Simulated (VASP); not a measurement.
MgTh at 2 levels of theory: results, times and hardware

The system is a crystal of composition MgTh. A run at the r²SCAN level (2 atoms, 10×10×8 k mesh) needed 5.2 min in VASP, with 1 MPI rank on an Intel Xeon. Every run below took under ten minutes.

Cell: 2 atoms, space group P4/mmm, edges of 3.361, 3.361 and 5.023 Å, angles of 90°, 28.37 Å³ per atom. Single point with forces and stress, run with VASP 6.6.1. Settings: plane waves to 800 eV with PAW (Mg, Th); a 10×10×8 k mesh; no spin polarisation. r²SCAN took 5.2 min with 1 MPI rank on an Intel Xeon. Result: no gap, pressure 0.0 GPa.

The time of r²SCAN includes a first step with PBE, which took 70 s.

Another cell: 2 atoms, space group P4/mmm, edges of 3.572, 3.572 and 4.682 Å, angles of 90°, 29.87 Å³ per atom. Single point with forces and stress, run with VASP 6.6.1. Settings: plane waves to 600 eV with PAW (Mg, Th); a 6×6×4 k mesh; no spin polarisation. PBE took 20 s with 1 MPI rank on an AMD EPYC (Zen 5). Result: no gap, pressure −2.0 GPa.

Each step of the r²SCAN run was launched with:
    mpirun -np 1 vasp_std > vasp.out

Times are wall-clock times, each measured once on a shared host, where other jobs can slow it. The results hold for the settings shown, and need not be converged.
